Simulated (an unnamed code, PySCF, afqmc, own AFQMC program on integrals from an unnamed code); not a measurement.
How long does CCSDT(Q) take for BHBr?

BHBr has 3 atoms, and is taken here as neutral and with spin multiplicity 4, which need not be its ground state. A run at the CCSDT(Q)/cc-pVDZ level (46 basis functions) finished in 12 s in the unnamed code, on 1 thread of an Intel Xeon Platinum 8581C (Emerald Rapids).

Neighbour distances: B–Br 1.98 Å, B–H 1.28 Å. Single points, run with the unnamed code. Settings: cc-pVDZ (46 functions); unrestricted. Each one ran with 1 thread of an Intel Xeon Platinum 8581C (Emerald Rapids).

Method    Energy (hartree)  Correlation energy (hartree)  Wall time  Notes
PBE       −2598.93066       –                             1.2 s
r²SCAN    −2599.33500       –                             3.1 s
HF        −2597.46249       –                             6.1 s
B3LYP     −2599.38542       –                             1.1 s
PBE0      −2599.02510       –                             1.2 s
ωB97M-V   −2599.18429       –                             4.1 s
B2PLYP    −2598.88582       –                             1.4 s      15 frozen orbitals
RPA@PBE   −2597.75164       −0.30780                      1.8 s      15 frozen orbitals
CCSD(T)   −2597.65531       −0.19282                      2.1 s      15 frozen orbitals
CCSDT(Q)  −2597.65651       −0.19402                      12 s       15 frozen orbitals

No ratio to PBE is drawn for the higher levels, because of searches for a lower state. CCSDT(Q) lies 1.20 millihartree below CCSD(T). A busy host probably lengthened the run of HF.

Another geometry was used too. Neighbour distances: B–Br 1.87 Å, B–H 1.19 Å. Single points, computed with PySCF 2.14.0. Settings: STO-3G (24 functions); unrestricted. Hardware for each run: 1 thread of an Arm Neoverse V1.

Method   Energy (hartree)  Correlation energy (hartree)  Dipole (D)  Notes
PBE      −2570.36352       –                             2.15
r²SCAN   −2570.92770       –                             2.11
B3LYP    −2570.83430       –                             2.42
B2PLYP   −2570.47146       –                             –           10 frozen orbitals
MP2      −2569.37994       −0.01860                      –           10 frozen orbitals
CISD     −2569.39102       −0.02968                      –           10 frozen orbitals
CCSD(T)  −2569.39176       −0.03042                      –           10 frozen orbitals
CCSDT    −2569.39204       −0.03070                      –           10 frozen orbitals

CCSDT lies 0.28 millihartree below CCSD(T).

Neighbour distances: B–Br 1.98 Å, B–H 1.28 Å. The geometry need not be a minimum. Single point, computed with afqmc (an in-house AFQMC program). Settings: cc-pVDZ (46 functions); unrestricted; 11 correlated electrons; integrals made beforehand; AFQMC/HF (phaseless, with the HF trial state; statistical error 1.58 millihartree). Result: energy −2597.65090 hartree.

The CCSDT(Q)/cc-pVDZ run was launched with:
    dft run in.yaml --threads 1 --pin off --events-out ev --progress --plain --max-ram 2393MiB

Times are wall-clock times, each measured once on a shared host, where other jobs can slow it. The times of the unnamed code are those of a development build of December 2026. Unless noted, its times include a search for a lower state from other starts. Results belong to these settings; their convergence is not shown here.
